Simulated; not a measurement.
# Ca3AsBr3: results and run times by method

The system is a crystal of composition Ca3AsBr3. A relaxation of cell and atoms at the r²SCAN+rVV10 level (7 atoms, 4×4×4 k mesh) took 49 s, on 4 threads of an Arm Neoverse V1. Every run below took under a minute.

Starting cell: 7 atoms, space group Pm-3m, edges of 5.856 Å, angles of 90°, 28.68 Å³ per atom. Relaxation of cell and atoms, run with an electronic-structure code. Settings: plane waves to 500 eV with PAW; a 4×4×4 k mesh; no spin polarisation. r²SCAN+rVV10 took 49 s on 4 threads of an Arm Neoverse V1. Result: relaxed volume 29.17 Å³/atom, gap 1.95 eV.

Starting cell: 7 atoms, space group P1, edges of 5.855, 5.851 and 5.801 Å, angles of 89.1°, 89.5° and 90.2°, 28.38 Å³ per atom. Relaxation of cell and atoms, run with an electronic-structure code. Settings: plane waves to 420 eV with PAW; a 4×4×4 k mesh; no spin polarisation. PBEsol took 39 s on 4 threads of an Arm Neoverse V1. Result: relaxed volume 28.67 Å³/atom, gap 1.50 eV.

The r²SCAN+rVV10 run was launched with `dft run input.yaml --threads 4 --pin off --max-ram 4608MiB --backend cpu --events-out ev --progress --plain --runs-dir out`.

Times are wall-clock times, each measured once on a shared host, where other jobs can slow it. The program was a development build of December 2026, and later builds may differ in speed. Gaps are read on the k mesh, which can miss the band edges. The results hold for the settings shown, and need not be converged.
